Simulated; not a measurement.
# How long does CCSD(T) take for C4H8BCl?

C4H8BCl (SMILES BC1CC(Cl)C1) has 14 atoms, and is taken here as neutral and with spin multiplicity 1. A run at the CCSD(T)/def2-SVP level (128 basis functions) finished in 20 s, on 2 threads of an Intel Xeon Platinum 8259CL (Cascade Lake). Every run below took under a minute.

Neighbour distances include: C–Cl 1.80 Å, C–C 1.54 to 1.56 Å, B–C 1.55 Å, C–H 1.10 to 1.12 Å. Single points, run with an electronic-structure code. Each one ran with 2 threads of an Intel Xeon Platinum 8259CL (Cascade Lake).

| Method | Basis | Energy (hartree) | Correlation energy (hartree) | Wall time | Notes |
| --- | --- | --- | --- | --- | --- |
| MP2 | def2-TZVPP (309 functions) | −641.30335 | −0.96519 | 14 s | 10 frozen orbitals |
| CCSD(T) | def2-SVP (128 functions) | −640.85080 | −0.86719 | 20 s | 10 frozen orbitals |

No ratio is drawn from the two times, since the runs differ in settings.

Another geometry was used too. Neighbour distances include: C–Cl 1.78 Å, C–C 1.53 to 1.55 Å, B–C 1.56 Å, C–H 1.09 to 1.10 Å. Single point, run with an electronic-structure code. Settings: def2-SVP (128 functions); no search from other starts. r²SCAN-D4 took 3.0 s on 2 threads of an Intel Xeon Platinum 8259CL (Cascade Lake). Result: energy −641.80804 hartree, HOMO–LUMO gap 4.76 eV.

The CCSD(T)/def2-SVP run was launched with `dft run input.yaml --threads 2 --pin off --max-ram 5220MiB --events-out events.jsonl --progress --plain --runs-dir runs`.

Times are wall-clock times, each measured once on a host shared with other jobs, which makes it rough. The times of the program are those of a development build of December 2026. Unless noted, its times include a search for a lower state from other starts. Results belong to these settings; their convergence is not shown here.
